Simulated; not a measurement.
# CdSi2NH7O: results and run times by method

CdSi2NH7O has 12 atoms, and is taken here as neutral and with spin multiplicity 1. A run at the r²SCAN-D4/def2-SVP level (130 basis functions) needed 3.6 s, on 2 threads of an Arm Neoverse V2. Every run below took under ten seconds.

Neighbour distances: Cd–N 1.97 Å, Si–O 1.64 Å, Si–H 1.46 to 1.47 Å, N–H 1.03 Å. No bond of normal length joins CdNH and Si2H6O, which come within 2.72 Å. Single points, run with an electronic-structure code. Hardware for each run: 2 threads of an Arm Neoverse V2.

| Method | Basis | Energy (hartree) | HOMO–LUMO gap (eV) | Wall time | Notes |
| --- | --- | --- | --- | --- | --- |
| r²SCAN-D4 | def2-SVP (130 functions) | −880.47420 | 0.64 | 3.6 s | no search from other starts; core potential |
| HF | STO-3G (62 functions) | −6114.32327 | – | 0.72 s |  |

No ratio is drawn from the two times, since the runs differ in settings.

The r²SCAN-D4/def2-SVP run was launched with `dft run input.yaml --threads 2 --pin off --max-ram 6090MiB --events-out events.jsonl --progress --plain --runs-dir runs`.

Each time is the wall time of a single run on a host shared with other jobs, which makes it rough. The program was a development build of December 2026, and later builds may differ in speed. Unless noted, its times include a search for a lower state from other starts. The results hold for the settings shown, and need not be converged.
